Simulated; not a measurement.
# LiAlSiH5S: results and run times by method

LiAlSiH5S has 9 atoms, and is taken here with a charge of +1 and with spin multiplicity 1. A run at the CCSD(T)/def2-TZVPP level (215 basis functions) needed 57 s, on 2 threads of an Arm Neoverse V1. Every run below took under a minute.

Neighbour distances include: Si–S 2.25 Å, Al–Si 2.63 Å, Li–S 2.35 Å, Li–Al 3.09 Å. Single points, run with an electronic-structure code. Settings: def2-TZVPP (215 functions). Each one ran with 2 threads of an Arm Neoverse V1.

| Method | Energy (hartree) | Correlation energy (hartree) | HOMO–LUMO gap (eV) | Wall time | Notes |
| --- | --- | --- | --- | --- | --- |
| PBE-D4 | −939.99148 | – | – | 3.2 s |  |
| r²SCAN-D4 | −940.38676 | – | – | 7.5 s |  |
| B3LYP-D4 | −940.55967 | – | – | 4.2 s |  |
| PBE0-D4 | −940.08107 | – | 5.34 | 4.4 s |  |
| ωB97M-V | −940.39415 | – | – | 15 s |  |
| CCSD(T) | −939.09690 | −0.50584 | – | 57 s | 15 frozen orbitals |

With matching settings and hardware, r²SCAN-D4 took about 2.3 times as long as PBE-D4, ωB97M-V about 4.5 times and CCSD(T) about 18 times.

The CCSD(T) run was launched with `dft run in.yaml --threads 2 --pin off --events-out ev --progress --plain --max-ram 4352MiB`.

Each time is the wall time of a single run on a host shared with other jobs, which makes it rough. The times of the program are those of a development build of December 2026. Unless noted, its times include a search for a lower state from other starts. The results hold for the settings shown, and need not be converged.
